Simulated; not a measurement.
# What r²SCAN and CCSD(T) cost for C3H10AlNO

C3H10AlNO has 16 atoms, and is taken here as neutral and with spin multiplicity 1. A run at the CCSD(T)/def2-SVP level (138 basis functions) needed 26 s, on 2 threads of an Intel Xeon Platinum 8375C (Ice Lake). Every run below took under a minute.

Neighbour distances include: Al–O 2.04 Å, Al–N 1.79 Å, Al–C 1.97 Å, C–O 1.41 to 1.49 Å. Single points, computed with an electronic-structure code. Each one ran with 2 threads of an Intel Xeon Platinum 8375C (Ice Lake).

| Method | Basis | Energy (hartree) | Correlation energy (hartree) | Wall time | Notes |
| --- | --- | --- | --- | --- | --- |
| MP2 | def2-TZVPP (337 functions) | −491.85154 | −1.06351 | 13 s | 10 frozen orbitals |
| CCSD(T) | def2-SVP (138 functions) | −491.35638 | −0.94290 | 26 s | 10 frozen orbitals |

No ratio is drawn from the two times, since the runs differ in settings.

Another geometry was used too. Neighbour distances include: Al–O 1.88 Å, Al–N 1.78 Å, Al–C 1.99 to 2.01 Å, C–O 1.40 to 1.48 Å. Single point, run with an electronic-structure code. Settings: def2-SVP (138 functions); no search from other starts. r²SCAN-D4 took 2.2 s on 2 threads of an Intel Xeon Platinum 8375C (Ice Lake). Result: energy −492.32378 hartree, HOMO–LUMO gap 5.89 eV.

The CCSD(T)/def2-SVP run was launched with `dft run input.yaml --threads 2 --pin off --max-ram 5220MiB --events-out events.jsonl --progress --plain --runs-dir runs`.

Each time is the wall time of a single run on a shared host, where other jobs can slow it. The times of the program are those of a development build of December 2026. Unless noted, its times include a search for a lower state from other starts. The results hold for the settings shown, and need not be converged.
